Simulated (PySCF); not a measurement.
# Timings for C7H9FGe: KT3 and PBE0

C7H9FGe (SMILES C=C[CH2][GeH]1[CH]=CC=[C]1F) has 18 atoms, and is taken here as neutral and with spin multiplicity 1. An NMR calculation at the PBE0/pcSseg-1 level (222 basis functions) finished in 2.0 min in PySCF, on 1 thread of an Intel Xeon at 2.5 GHz. Every run below took under five minutes.

Neighbour distances include: Ge–C 1.94 to 1.97 Å, C–F 1.33 Å, C–C 1.34 to 1.49 Å, Ge–H 1.54 Å. NMR calculations, computed with PySCF 2.14.0 (with in-house routines). Settings: pcSseg-1 (222 functions); density fitting. Each one ran with 1 thread of an Intel Xeon at 2.5 GHz.

| Method | Mean C shielding (ppm) | Mean H shielding (ppm) | HOMO–LUMO gap (eV) | Wall time | Notes |
| --- | --- | --- | --- | --- | --- |
| KT3 | 67.6 | 26.58 | 3.25 | 3.1 min |  |
| PBE0 | 58.9 | 26.23 | 5.18 | 2.0 min | continuum solvent, chloroform |

No ratio is drawn from the two times, since the runs differ in settings.

Times are wall-clock times, each measured once on a shared host, where other jobs can slow it. Results belong to these settings; their convergence is not shown here.
